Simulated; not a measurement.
# SrO4Cl2: results and run times by method

The system is a crystal of composition SrO4Cl2. A run at the PBE0 level (14 atoms, 4×4×2 k mesh) needed 77 s, on 4 threads of an Intel Xeon 6975P-C (Granite Rapids). Every run below took under five minutes.

Starting cell: 14 atoms, space group Ccce, edges of 7.042, 7.042 and 5.979 Å, angles of 90°, 90° and 129.8°, 16.28 Å³ per atom. Relaxations of cell and atoms, computed with an electronic-structure code. Settings: a 4×4×4 k mesh; no spin polarisation. Each one ran with 4 threads of an Intel Xeon 6975P-C (Granite Rapids).

| Method | Basis | Relaxed volume (Å³/atom) | Gap (eV) | Wall time |
| --- | --- | --- | --- | --- |
| LDA | PAW (an earlier set), 420 eV | 14.58 | 2.11 | 40 s |
| PBE | PAW (an earlier set), 420 eV | 18.89 | 2.61 | 69 s |
| r²SCAN | PAW (an earlier set), 500 eV | 16.15 | 2.81 | 52 s |

No ratio to PBE is drawn for r²SCAN, since the runs differ in settings.

Another cell: 14 atoms, space group Ccce, edges of 7.028, 7.028 and 5.941 Å, angles of 90°, 90° and 129.6°, 16.15 Å³ per atom. Single point with forces, stress, DOS, Bader charges, populations and fields on a grid, computed with an electronic-structure code. Settings: plane waves to 420 eV with PAW (an earlier set); a 4×4×2 k mesh; no spin polarisation. PBE0 took 77 s on 4 threads of an Intel Xeon 6975P-C (Granite Rapids). Result: gap 4.94 eV, pressure −0.6 GPa, largest force 0.602 eV/Å.

The forces show that the atoms are well away from equilibrium.

The PBE0 run was launched with `dft run input.yaml --threads 4 --pin off --max-ram 10240MiB --backend cpu --events-out ev --progress --plain --runs-dir out`.

Each time is the wall time of a single run on a shared host, where other jobs can slow it. The times of the program are those of a development build of December 2026. Gaps are read on the k mesh, which can miss the band edges. The results hold for the settings shown, and need not be converged.
